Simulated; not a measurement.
# The cost of calculations on K2ZrO3

The system is a crystal of composition K2ZrO3. A run at the r²SCAN level (12 atoms, 4×4×4 k mesh) needed 3.0 min, on 1 thread of an Intel Xeon 6975P-C (Granite Rapids). Every run below took under five minutes.

Cell: 12 atoms, space group Cmc2_1, edges of 6.374, 6.374 and 5.918 Å, angles of 90°, 90° and 67.2°, 18.47 Å³ per atom. Single points, run with an electronic-structure code. Settings: a 4×4×4 k mesh; no spin polarisation. Each one ran with 1 thread of an Intel Xeon 6975P-C (Granite Rapids).

| Method | Basis | Gap (eV) | Pressure (GPa) | Largest force (eV/Å) | Wall time | Notes |
| --- | --- | --- | --- | --- | --- | --- |
| PBE | PAW, 420 eV | 3.69 | – | – | 26 s | started from an earlier run; also analysis of states |
| r²SCAN | PAW, 500 eV | 4.22 | −2.0 | 0.176 | 3.0 min | also forces, stress, bands on a path, DOS, populations and fields on a grid |

No ratio is drawn from the two times, since the runs differ in settings.

The r²SCAN run was launched with `dft run input.yaml --threads 1 --pin off --max-ram 2560MiB --backend cpu --events-out ev --progress --plain --runs-dir out`.

Times are wall-clock times, each measured once on a host shared with other jobs, which makes it rough. The times of the program are those of a development build of December 2026. Gaps are read on the k mesh, which can miss the band edges. Results belong to these settings; their convergence is not shown here.
